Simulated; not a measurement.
# The cost of calculations on Al6Sn

Al6Sn has 7 atoms, and is taken here with a charge of +1 and with spin multiplicity 2. A run at the CCSD(T)/def2-SVP level (134 basis functions) took 18 s, on 4 threads of an Intel Xeon 6975P-C (Granite Rapids), building on an earlier run. Every run below took under five minutes.

Neighbour distances: Al–Sn 2.79 Å, Al–Al 2.58 to 2.84 Å. Single points, run with an electronic-structure code. Settings: unrestricted; no search from other starts; core potential. Each run used 4 threads of an Intel Xeon 6975P-C (Granite Rapids).

| Method | Basis | Energy (hartree) | Correlation energy (hartree) | Wall time | Notes |
| --- | --- | --- | --- | --- | --- |
| PBE-D4 | def2-TZVP (272 functions) | −1667.98754 | – | 6.0 s | started from an earlier run |
| PBE0-D4 | def2-TZVP (272 functions) | −1668.09826 | – | 26 s |  |
| r²SCANh-D4 | def2-TZVP (272 functions) | −1668.65166 | – | 69 s | started from an earlier run |
| CCSD(T) | def2-SVP (134 functions) | −1664.66856 | −0.55394 | 18 s | 34 frozen orbitals; started from an earlier run |

No ratio to PBE-D4/def2-TZVP is drawn for PBE0-D4/def2-TZVP, r²SCANh-D4/def2-TZVP or CCSD(T)/def2-SVP, because of different settings or a start from an earlier run. ⟨S²⟩ of the unrestricted determinant reaches 2.50, against 0.75 for a pure spin state. The T1 diagnostic reaches 0.087, so coupled cluster is less dependable here than usual.

The CCSD(T)/def2-SVP run was launched with `dft run in.yaml --threads 4 --pin off --events-out ev --progress --plain --max-ram 4787MiB`.

Times are wall-clock times, each measured once on a host shared with other jobs, which makes it rough. The times of the program are those of a development build of December 2026. The results hold for the settings shown, and need not be converged.
